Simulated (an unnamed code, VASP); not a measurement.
# BC6H4O2Cl: results and run times by method

The system is a periodic cell of composition BC6H4O2Cl. A relaxation of cell and atoms at the r²SCAN-D3(BJ) level (28 atoms, 4×4×4 k mesh) took 5.5 min in the unnamed code, on 4 threads of an Intel Xeon at 2.5 GHz (Skylake/Cascade Lake).

Starting cell: 28 atoms, space group C2/c, edges of 7.214, 7.214 and 7.161 Å, angles of 110.7°, 110.7° and 86.1°, 11.61 Å³ per atom. Relaxation of cell and atoms, run with the unnamed code. Settings: plane waves to 500 eV with PAW; a 4×4×4 k mesh; no spin polarisation. r²SCAN-D3(BJ) took 5.5 min on 4 threads of an Intel Xeon at 2.5 GHz (Skylake/Cascade Lake). Result: relaxed volume 11.14 Å³/atom, gap 3.86 eV.

The cell is the same as at the start above. Single point with forces and stress, run with VASP 6.6.1. Settings: plane waves to 520 eV with PAW (B, C, Cl, H, O); a 4×4×4 k mesh; no spin polarisation; PBE-D3(BJ). Result: gap 3.64 eV, pressure 0.2 GPa, largest force 0.255 eV/Å.

The r²SCAN-D3(BJ) run was launched with `dft run input.yaml --threads 4 --pin off --max-ram 9216MiB --backend cpu --events-out ev --progress --plain --runs-dir out`.

Times are wall-clock times, each measured once on a host shared with other jobs, which makes it rough. The unnamed code was a development build of December 2026, and later builds may differ in speed. Gaps are read on the k mesh, which can miss the band edges. The results hold for the settings shown, and need not be converged.
